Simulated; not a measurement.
# What PBEsol and HSE06 cost for WAl47O72

The system is a supercell of composition WAl47O72 with a charge of −1 per cell. A run at the HSE06 level (120 atoms, 1×1×1 shifted k mesh) took 80 s, on one NVIDIA GB300 GPU and 8 threads of an Arm Neoverse V2. Every run below took under five minutes.

Cell: 120 atoms, edges of 9.548, 9.548 and 13.014 Å, angles of 90°, 90° and 120°, 8.56 Å³ per atom. Single point with forces, populations and analysis of states, computed with an electronic-structure code. Settings: plane waves to 420 eV with PAW; a 1×1×1 shifted k mesh; spin-polarised; symmetry off. HSE06 took 80 s on one NVIDIA GB300 GPU and 8 threads of an Arm Neoverse V2. Result: gap 2.17 eV, largest force 0.280 eV/Å, net moment 2.00 μB.

Starting cell: 120 atoms, edges of 9.548, 9.548 and 13.014 Å, angles of 90°, 90° and 120°, 8.56 Å³ per atom. Its atoms' positions may differ from those above. Relaxation of the atoms, run with an electronic-structure code. Further output: populations. Settings: plane waves to 420 eV with PAW; a 1×1×1 shifted k mesh; no spin polarisation; symmetry off. PBEsol took 11 s on one NVIDIA GB200 GPU and 8 threads of an Arm Neoverse V2. Result: no gap.

The HSE06 run was launched with `dft run in.yaml --threads 8 --pin off --max-ram 118750MiB --runs-dir r --events-out ev --progress --plain --backend cuda --devices 0,`.

Each time is the wall time of a single run on a host shared with other jobs, which makes it rough. Other jobs may have used the GPU too. The program was a development build of December 2026, and later builds may differ in speed. With spin, its times can include a search for a lower state. Gaps lie between the cell's highest filled and lowest empty level on the k mesh. The 1×1×1 mesh is coarse, and a denser one would cost more. The results hold for the settings shown, and need not be converged.
